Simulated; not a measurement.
# What PBE and r²SCAN cost for YRu2Ge2

The system is a crystal of composition YRu2Ge2. A relaxation of cell and atoms at the r²SCAN level (10 atoms, 2×2×2 k mesh) needed 46 s, on 4 threads of an Arm Neoverse N1.

Starting cell: 10 atoms, space group I4/mmm, edges of 5.757, 11.514 and 5.757 Å, angles of 136.9°, 136.9° and 62.5°, 17.58 Å³ per atom. Relaxations of cell and atoms, run with an electronic-structure code. Settings: a 2×2×2 k mesh; no spin polarisation. Hardware for each run: 4 threads of an Arm Neoverse N1.
- LDA (plane waves to 420 eV with PAW): 21 s; relaxed volume 16.82 Å³/atom, no gap
- PBE (plane waves to 420 eV with PAW): 19 s; relaxed volume 17.87 Å³/atom, no gap
- r²SCAN (plane waves to 500 eV with PAW): 46 s; relaxed volume 17.55 Å³/atom, no gap

No ratio to PBE is drawn for r²SCAN, since the runs differ in settings.

The r²SCAN run was launched with `dft run input.yaml --threads 4 --pin off --max-ram 10240MiB --backend cpu --events-out ev --progress --plain --runs-dir out`.

Times are wall-clock times, each measured once on a host shared with other jobs, which makes it rough. The program was a development build of December 2026, and later builds may differ in speed. The 2×2×2 mesh is coarse, and a denser one would cost more. Results belong to these settings; their convergence is not shown here.
